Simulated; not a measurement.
# How long does PBE0 take for CH3FOS?

CH3FOS (SMILES OC(F)S) has 7 atoms, and is taken here as neutral and with spin multiplicity 3, which need not be its ground state. A run at the PBE0/def2-TZVPD level (190 basis functions) finished in 14 s, on 1 thread of an Arm Neoverse V2. Every run below took under a minute.

Neighbour distances include: C–S 1.84 Å, C–F 1.37 Å, C–O 1.35 Å, S–H 1.35 Å. Single point, computed with an electronic-structure code. Settings: def2-TZVPD (190 functions); unrestricted. PBE0 took 14 s on 1 thread of an Arm Neoverse V2. Result: energy −612.72758 hartree.

Another geometry was used too. Neighbour distances include: C–S 1.86 Å, C–F 1.37 Å, C–O 1.34 Å, S–H 1.33 Å. Single point, computed with an electronic-structure code. Settings: def2-SVP (75 functions); unrestricted; no search from other starts. r²SCAN-D4 took 3.6 s on 1 thread of an Arm Neoverse V2. Result: energy −612.53778 hartree.

The PBE0/def2-TZVPD run was launched with `dft run input.yaml --threads 1 --pin off --max-ram 2610MiB --events-out events.jsonl --progress --plain --runs-dir runs`.

Times are wall-clock times, each measured once on a host shared with other jobs, which makes it rough. The times of the program are those of a development build of December 2026. Unless noted, its times include a search for a lower state from other starts. The results hold for the settings shown, and need not be converged.
